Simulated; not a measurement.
# CuAl2 at 3 levels of theory: results, times and hardware

CuAl2 has 3 atoms, and is taken here with a charge of −1 and with spin multiplicity 3, which need not be its ground state. A run at the PBE0-D4/def2-TZVPD level (134 basis functions) finished in 4.3 s, on 2 threads of an Arm Neoverse V2. Every run below took under ten seconds.

Neighbour distances: Cu–Al 2.44 Å, Al–Al 2.50 Å. Single points, computed with an electronic-structure code. Settings: def2-TZVPD (134 functions); unrestricted; no search from other starts. Each run used 2 threads of an Arm Neoverse V2.

| Method | Energy (hartree) | Wall time | Notes |
| --- | --- | --- | --- |
| PBE-D4 | −2124.92527 | 2.8 s | started from an earlier run |
| r²SCAN-D4 | −2125.35475 | 8.0 s | started from an earlier run |
| PBE0-D4 | −2124.94760 | 4.3 s |  |

No ratio to PBE-D4 is drawn for r²SCAN-D4 or PBE0-D4, because of different settings or a start from an earlier run. The highest filled level lies above zero in at least one run, where the extra charge is then held only by the finite basis.

The PBE0-D4 run was launched with `dft run in.yaml --threads 2 --pin off --events-out ev --progress --plain --max-ram 4352MiB`.

Times are wall-clock times, each measured once on a shared host, where other jobs can slow it. The times of the program are those of a development build of December 2026. The results hold for the settings shown, and need not be converged.
